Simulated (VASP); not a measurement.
# Settings for CdF₂: elastic tensor

CdF₂, Fm-3m (no. 225), 3 atoms in the cell. R2SCAN, elastic tensor by finite differences; PAW potentials Cd, F (PBE set). VASP 6.6.1.

Wanted: bulk modulus within 1.5 %; shear modulus within 3 %.

Geometry: relaxed with this functional.

POSCAR:
```
CdF2
1.0
    0.0000000000      2.7010890332      2.7010890332
    2.7010890332      0.0000000000      2.7010890332
    2.7010890332      2.7010890332      0.0000000000
Cd F
1 2
Direct
    0.0000000000      0.0000000000      0.0000000000
    0.7500000000      0.7500000000      0.7500000000
    0.2500000000      0.2500000000      0.2500000000
```

The series start from Plane-wave cutoff (eV): 600; k mesh: 8x8x8; SCF threshold (eV): 1e-7; Precision mode: Accurate; Displacements: NFREE 2, POTIM 0.015; Projectors in real space: False. Each series keeps the choices made before it, and each single choice may use up half of a tolerance.

On the elastic constants: by a convention, VASP's IBRION = 6 tables leave the cell's pressure out of the nine constants of the upper-left block (C11, C12, …, C33), while the moduli follow from the slopes of stress against strain, which include it. A cell that was relaxed at other settings is under some stress, which a low cutoff or a coarse mesh can make large. So each run's own pressure, from the first "in kB" line of its OUTCAR, was added to those nine before the moduli below were worked out. For the runs in the tables it lies between −9.3 and 0.33 GPa (negative under tension).

## Plane-wave cutoff (eV)

| Plane-wave cutoff (eV) | Bulk modulus (GPa) | Shear modulus (GPa) | Time (s) |
|---|---|---|---|
| 400 | 164.9 | 76.82 | 450 |
| 460 | 132.3 | 48.19 | 412 |
| 520 | 116.3 | 36.54 | 441 |
| 600 | 112.9 | 34.73 | 407 |
| 720 | 116 | 36.52 | 852 |
| 880 (reference) | 115.3 | 35.54 | 1261 |

Chosen: 880; the next looser run is off by more than half of the tolerance, so convergence isn't shown beyond this value.

## k mesh

| k mesh | Bulk modulus (GPa) | Shear modulus (GPa) | Time (s) |
|---|---|---|---|
| 4x4x4 | 115.4 | 35.69 | 367 |
| 6x6x6 | 115.2 | 35.55 | 616 |
| 8x8x8 | 115.3 | 35.54 | 1261 |
| 10x10x10 (reference) | 115.1 | 35.5 | 1786 |
| 12x12x12 | ran out of time | ran out of time | 3026 |

Chosen: 4x4x4, the loosest value from which every tighter one stays within half of the tolerance (runs without a result left aside).

The choices weren't compared together with a run at all the tightest settings, so their joint error isn't shown.

## The input

INCAR:
```
SYSTEM = CdF2
ALGO = Normal ; EDIFF = 1E-7
ENCUT = 880 ; IBRION = 6
ISIF = 3 ; ISMEAR = 0
KPAR = 4 ; LASPH = .TRUE.
LCHARG = .FALSE. ; LMIXTAU = .TRUE.
LREAL = .FALSE. ; LWAVE = .FALSE.
METAGGA = R2SCAN ; NELM = 120
NFREE = 2 ; NSW = 1
POTIM = 0.015 ; PREC = Accurate
SIGMA = 0.02
```

KPOINTS:
```
Automatic mesh
0
Gamma
  4 4 4
  0 0 0
```

Commands:
```
cat potpaw_PBE.64/Cd/POTCAR potpaw_PBE.64/F/POTCAR > POTCAR
mpirun -np 4 vasp_std > vasp.out
```

Limits: the cell was relaxed beforehand at a higher cutoff and on a dense mesh; whether these settings would do for relaxing it wasn't tried.

The chosen input took VASP 6.6.1 367 s on 4 cores (Intel Xeon 6975P-C (Granite Rapids)), a shared host.

## An input that fails: cutoff far too low

It runs to its end, but against the unchanged starting input it is off by 268 % in the bulk modulus, 997 % in the shear modulus.

Changes against the starting input:
```
- ENCUT = 600
+ ENCUT = 240
```
